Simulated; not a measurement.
# Ce2La2O7: results and run times by method

The system is a periodic cell of composition Ce2La2O7. A run at the r²SCAN level (22 atoms, 4×4×4 k mesh) needed 3.0 min, on 1 thread of an Arm Neoverse V1. Every run below took under five minutes.

Cell: 22 atoms, space group Fd-3m, edges of 7.904 Å, angles of 60°, 15.87 Å³ per atom. Single points with forces, stress, populations and field gradients, computed with an electronic-structure code. Settings: a 4×4×4 k mesh; no spin polarisation. Hardware for each run: 1 thread of an Arm Neoverse V1.

| Method | Basis | Gap (eV) | Pressure (GPa) | Largest force (eV/Å) | Wall time | Notes |
| --- | --- | --- | --- | --- | --- | --- |
| LDA | PAW, 420 eV | 2.19 | −6.4 | 0.005 | 54 s | also fields on a grid |
| PBE | PAW, 420 eV | 2.24 | 2.1 | 0.055 | 52 s | also fields on a grid |
| r²SCAN | PAW, 500 eV | 2.52 | 0.4 | 0.010 | 3.0 min |  |

No ratio to PBE is drawn for r²SCAN, since the runs differ in settings.

The r²SCAN run was launched with `dft run input.yaml --threads 1 --pin off --max-ram 2560MiB --backend cpu --events-out ev --progress --plain --runs-dir out`.

Times are wall-clock times, each measured once on a host shared with other jobs, which makes it rough. The program was a development build of December 2026, and later builds may differ in speed. Gaps are read on the k mesh, which can miss the band edges. The results hold for the settings shown, and need not be converged.
